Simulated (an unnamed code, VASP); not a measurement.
# Timings for LiZnPH2O5: PBE and r²SCAN

The system is a periodic cell of composition LiZnPH2O5. A run at the r²SCAN level (40 atoms, 2×3×5 k mesh) needed 5.0 min in the unnamed code, on 1 thread of an Arm Neoverse V2.

Cell: 40 atoms, space group Pna2_1, edges of 10.804, 8.165 and 5.066 Å, angles of 90°, 11.17 Å³ per atom. Single points with forces, stress, populations, fields on a grid and field gradients, run with the unnamed code. Settings: a 2×3×5 k mesh; no spin polarisation. Hardware for each run: 1 thread of an Arm Neoverse V2.

| Method | Basis | Gap (eV) | Pressure (GPa) | Largest force (eV/Å) | Wall time |
| --- | --- | --- | --- | --- | --- |
| PBE | PAW, 420 eV | 4.05 | −0.1 | 0.156 | 2.9 min |
| r²SCAN | PAW, 500 eV | 4.59 | −4.7 | 0.563 | 5.0 min |

No cost ratio is given, since the runs differ in settings.

The cell is the same as above. Single point with forces, stress and field gradients, computed with VASP 6.6.1. Settings: plane waves to 720 eV with PAW (H, Li_sv, O, P, Zn); a 2×3×5 k mesh; no spin polarisation. r²SCAN result: gap 4.60 eV, pressure −5.1 GPa, largest force 0.568 eV/Å.

The forces show that the atoms are well away from equilibrium.

The r²SCAN (unnamed code) run was launched with `dft run input.yaml --threads 1 --pin off --max-ram 2560MiB --backend cpu --events-out ev --progress --plain --runs-dir out`.

Each time is the wall time of a single run on a host shared with other jobs, which makes it rough. The unnamed code was a development build of December 2026, and later builds may differ in speed. Gaps are read on the k mesh, which can miss the band edges. Results belong to these settings; their convergence is not shown here.
